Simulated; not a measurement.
The cost of calculations on BSnH5O2

BSnH5O2 (SMILES O[BH][SnH2][OH]) has 9 atoms, and is taken here as neutral and with spin multiplicity 1. A run at the CCSD(T)/def2-TZVPP level (213 basis functions) needed 63 s, on 4 threads of an Intel Xeon Platinum 8375C (Ice Lake). Every run below took under five minutes.

Neighbour distances include: Sn–O 1.98 Å, B–Sn 2.26 Å, B–O 1.35 Å, Sn–H 1.71 Å. Single points, computed with an electronic-structure code. Settings: core potential. Each run used 4 threads of an Intel Xeon Platinum 8375C (Ice Lake).

Method     Basis                       Energy (hartree)  Correlation energy (hartree)  HOMO–LUMO gap (eV)  Dipole (D)  Wall time  Notes
LDA        def2-TZVPP (213 functions)  −390.98400        –                             3.75                –           0.85 s
BLYP-D4    def2-TZVPP (213 functions)  −392.63070        –                             3.90                –           1.5 s
B97M-V     def2-TZVPP (213 functions)  −392.68157        –                             4.55                –           5.0 s
r²SCAN-D4  def2-TZVPP (213 functions)  −392.70314        –                             4.48                4.35        2.7 s      also forces
HSE06-D4   def2-TZVPP (213 functions)  −392.51317        –                             5.43                –           2.1 s
PBE0-D4    def2-TZVPP (213 functions)  −392.52411        –                             6.21                –           1.8 s
ωB97X      def2-TZVPP (213 functions)  −392.71499        –                             –                   –           6.0 s
PBE-QIDH   def2-TZVPP (213 functions)  −392.30054        –                             –                   –           3.6 s      7 frozen orbitals
MP2        def2-QZVPP (403 functions)  −391.97053        −1.17613                      –                   –           12 s       7 frozen orbitals
RPA@PBE    def2-TZVPP (213 functions)  −392.13731        −1.41132                      –                   –           4.8 s      7 frozen orbitals
CCSD(T)    def2-TZVPP (213 functions)  −391.74956        −0.96604                      –                   –           63 s       7 frozen orbitals

At the same numerical settings on the same kind of machine, PBE-QIDH/def2-TZVPP took about 2.4 times as long as BLYP-D4/def2-TZVPP, RPA@PBE/def2-TZVPP about 3.2 times and CCSD(T)/def2-TZVPP about 41 times. No ratio to BLYP-D4/def2-TZVPP is drawn for r²SCAN-D4/def2-TZVPP or MP2/def2-QZVPP, since the runs differ in settings.

The CCSD(T)/def2-TZVPP run was launched with:
    dft run in.yaml --threads 4 --pin off --events-out ev --progress --plain --max-ram 10444MiB

Each time is the wall time of a single run on a shared host, where other jobs can slow it. The program was a development build of December 2026, and later builds may differ in speed. Unless noted, its times include a search for a lower state from other starts. Results belong to these settings; their convergence is not shown here.
